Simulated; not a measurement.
# Timings for CH7AlBO: r²SCAN, CCSD(T) and more

CH7AlBO (SMILES B[OH+][AlH][CH3]) has 11 atoms, and is taken here with a charge of +1 and with spin multiplicity 1. A run at the CCSD(T)/def2-SVP level (95 basis functions) took 3.6 s, on 2 threads of an Arm Neoverse V1. Every run below took under ten seconds.

Neighbour distances include: Al–O 1.93 Å, Al–C 1.91 Å, B–O 1.42 Å, Al–H 1.56 Å. Single points, run with an electronic-structure code. Each run used 2 threads of an Arm Neoverse V1.

| Method | Basis | Energy (hartree) | Correlation energy (hartree) | HOMO–LUMO gap (eV) | Wall time | Notes |
| --- | --- | --- | --- | --- | --- | --- |
| PBE0 | def2-TZVPD (220 functions) | −384.38787 | – | 7.32 | 6.0 s | also forces |
| MP2 | def2-TZVPP (233 functions) | −383.89272 | −0.58848 | – | 3.3 s | 8 frozen orbitals |
| CCSD(T) | def2-SVP (95 functions) | −383.58854 | −0.53382 | – | 3.6 s | 8 frozen orbitals |

No ratio to PBE0/def2-TZVPD is drawn for MP2/def2-TZVPP or CCSD(T)/def2-SVP, since the runs differ in settings.

Another geometry was used too. Neighbour distances include: Al–O 1.88 Å, Al–C 1.95 Å, B–O 1.38 Å, Al–H 1.52 Å. Single point, run with an electronic-structure code. Settings: def2-SVP (95 functions); no search from other starts. r²SCAN-D4 took 1.6 s on 2 threads of an Arm Neoverse V1. Result: energy −384.31050 hartree.

The CCSD(T)/def2-SVP run was launched with `dft run input.yaml --threads 2 --pin off --max-ram 4350MiB --events-out events.jsonl --progress --plain --runs-dir runs`.

Times are wall-clock times, each measured once on a host shared with other jobs, which makes it rough. The times of the program are those of a development build of December 2026. Unless noted, its times include a search for a lower state from other starts. Results belong to these settings; their convergence is not shown here.
